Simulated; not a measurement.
How long does RPA@PBE take for ReAu4?

ReAu4 has 5 atoms, and is taken here with a charge of −1 and with spin multiplicity 1. A run at the RPA@PBE/def2-TZVPD level (215 basis functions) took 44 s, on 4 threads of an Arm Neoverse V1, building on an earlier run. Every run below took under a minute.

Neighbour distances: Au–Au 3.34 to 3.37 Å, Re–Au 2.52 to 2.56 Å. Single points, run with an electronic-structure code. Settings: def2-TZVPD (215 functions); no search from other starts; core potential; started from an earlier run. Each run used 4 threads of an Arm Neoverse V1.

Method     Energy (hartree)  Correlation energy (hartree)  HOMO–LUMO gap (eV)  Wall time  Notes
BLYP-D4    −621.32303        –                             0.11                6.0 s
PBE-D4     −621.59183        –                             0.08                6.5 s      also forces
r²SCAN-D4  −621.62457        –                             0.41                12 s
PBE0-D4    −621.30370        –                             2.12                26 s
B2PLYP     −620.42163        –                             –                   20 s       no frozen orbitals
MP2        −618.96793        −2.30772                      –                   35 s       no frozen orbitals
RPA@PBE    −619.42205        −2.90690                      –                   44 s       no frozen orbitals

No ratio to PBE-D4 is drawn for the higher levels, since the runs differ in settings.

The RPA@PBE run was launched with:
    dft run in.yaml --threads 4 --pin off --events-out ev --progress --plain --max-ram 4787MiB

Each time is the wall time of a single run on a shared host, where other jobs can slow it. The times of the program are those of a development build of December 2026. Results belong to these settings; their convergence is not shown here.
